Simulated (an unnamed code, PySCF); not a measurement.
# The cost of calculations on CH11N3Si3

CH11N3Si3 (SMILES CN1[SiH2]N[SiH2]N[SiH2]1) has 18 atoms, and is taken here as neutral and with spin multiplicity 1. A run at the CCSD(T)/def2-SVP level (165 basis functions) needed 56 s in the unnamed code, on 4 threads of an Arm Neoverse V1.

Neighbour distances include: Si–N 1.72 to 1.73 Å, C–N 1.44 Å, Si–H 1.47 to 1.48 Å, N–H 1.00 Å. NMR calculations, run with PySCF 2.14.0 (with in-house routines). Settings: pcSseg-1 (195 functions); density fitting. Hardware for each run: 1 thread of an AMD EPYC 9R45 (Zen 5).

| Method | Mean C shielding (ppm) | Mean H shielding (ppm) | HOMO–LUMO gap (eV) | Notes |
| --- | --- | --- | --- | --- |
| B97-D | 150.6 | 28.16 | 5.40 | continuum solvent, chloroform |
| PBE0 | 156.6 | 28.15 | 7.35 |  |

Another geometry was used too. Neighbour distances include: Si–N 1.73 to 1.75 Å, C–N 1.45 Å, Si–H 1.49 to 1.50 Å, N–H 1.01 to 1.02 Å. Single points, run with the unnamed code. Each run used 4 threads of an Arm Neoverse V1.

| Method | Basis | Energy (hartree) | Correlation energy (hartree) | Wall time | Notes |
| --- | --- | --- | --- | --- | --- |
| MP2 | def2-TZVPP (404 functions) | −1075.87836 | −1.16502 | 17 s | 19 frozen orbitals |
| CCSD(T) | def2-SVP (165 functions) | −1075.19044 | −1.03912 | 56 s | 19 frozen orbitals |

No cost ratio is given, since the runs differ in settings.

Neighbour distances include: Si–N 1.72 to 1.73 Å, C–N 1.44 Å, Si–H 1.47 to 1.48 Å, N–H 1.00 Å. Single point, run with the unnamed code. Settings: def2-SVP (165 functions); no search from other starts. r²SCAN-D4 took 3.3 s on 4 threads of an Arm Neoverse V1. Result: energy −1076.97508 hartree.

The CCSD(T)/def2-SVP run was launched with `dft run input.yaml --threads 4 --pin off --max-ram 7830MiB --events-out events.jsonl --progress --plain --runs-dir runs`.

Each time is the wall time of a single run on a shared host, where other jobs can slow it. The times of the unnamed code are those of a development build of December 2026. Unless noted, its times include a search for a lower state from other starts. The results hold for the settings shown, and need not be converged.
